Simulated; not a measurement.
# Li3S at 12 levels of theory: results, times and hardware

Li3S has 4 atoms, and is taken here with a charge of +1 and with spin multiplicity 3, which need not be its ground state. A run at the CCSD(T)/def2-TZVPP level (99 basis functions) needed 8.0 s, on 2 threads of an Arm Neoverse V1, building on an earlier run. Every run below took under ten seconds.

Neighbour distances: Li–S 2.30 to 2.47 Å, Li–Li 2.86 Å. Single points, computed with an electronic-structure code. Settings: unrestricted; no search from other starts; started from an earlier run. Each run used 2 threads of an Arm Neoverse V1.

| Method | Basis | Energy (hartree) | Correlation energy (hartree) | Wall time | Notes |
| --- | --- | --- | --- | --- | --- |
| BLYP-D4 | def2-TZVP (79 functions) | −420.58449 | – | 1.9 s |  |
| PBE-D4 | def2-TZVP (79 functions) | −420.34459 | – | 1.4 s |  |
| B97M-V | def2-TZVP (79 functions) | −420.55632 | – | 6.0 s |  |
| r²SCAN-D4 | def2-TZVP (79 functions) | −420.54674 | – | 3.3 s |  |
| HF | def2-TZVP (79 functions) | −419.77536 | – | 0.55 s |  |
| B3LYP-D4 | def2-TZVP (79 functions) | −420.62819 | – | 2.0 s |  |
| HSE06-D4 | def2-TZVP (79 functions) | −420.38216 | – | 1.6 s |  |
| r²SCAN0-D4 | def2-TZVP (79 functions) | −420.54323 | – | 4.9 s |  |
| B2PLYP | def2-TZVP (79 functions) | −420.44206 | – | 2.2 s | 5 frozen orbitals |
| MP2 | def2-TZVP (79 functions) | −420.01859 | −0.24323 | 0.45 s | 5 frozen orbitals |
| RPA@PBE | def2-TZVP (79 functions) | −420.24343 | −0.48890 | 1.8 s | 5 frozen orbitals |
| CCSD(T) | def2-TZVPP (99 functions) | −420.06783 | −0.29089 | 8.0 s | 5 frozen orbitals |

No ratio to PBE-D4/def2-TZVP is drawn for the higher levels, because of different settings or a start from an earlier run.

The CCSD(T)/def2-TZVPP run was launched with `dft run in.yaml --threads 2 --pin off --events-out ev --progress --plain --max-ram 4352MiB`.

Each time is the wall time of a single run on a shared host, where other jobs can slow it. The program was a development build of December 2026, and later builds may differ in speed. The results hold for the settings shown, and need not be converged.
